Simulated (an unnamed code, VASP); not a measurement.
# The cost of calculations on BeCAs2

The system is a crystal of composition BeCAs2. A relaxation of cell and atoms at the r²SCAN+rVV10 level (8 atoms, 8×4×4 k mesh) took 66 min in VASP, with 1 MPI rank on an Intel Xeon.

Starting cell: 8 atoms, space group Pmn2_1, edges of 3.403, 6.056 and 5.538 Å, angles of 90°, 14.26 Å³ per atom. Relaxation of cell and atoms, computed with VASP 6.6.1. Settings: plane waves to 660 eV with PAW (As, Be, C); an 8×4×4 k mesh; no spin polarisation. r²SCAN+rVV10 took 66 min with 1 MPI rank on an Intel Xeon. Result: relaxed volume 14.42 Å³/atom, no gap.

The time of r²SCAN+rVV10 includes a first relaxation with PBE, which took 15 min.

Starting cell: 8 atoms, space group Pmn2_1, edges of 3.276, 6.551 and 4.632 Å, angles of 90°, 12.43 Å³ per atom. Relaxation of cell and atoms, computed with the unnamed code. Settings: plane waves to 420 eV with PAW; a 6×4×4 k mesh; no spin polarisation; PBEsol. Result: relaxed volume 14.22 Å³/atom, no gap.

Each step of the r²SCAN+rVV10 run was launched with `mpirun -np 1 vasp_std > vasp.out`.

Times are wall-clock times, each measured once on a shared host, where other jobs can slow it. Results belong to these settings; their convergence is not shown here.
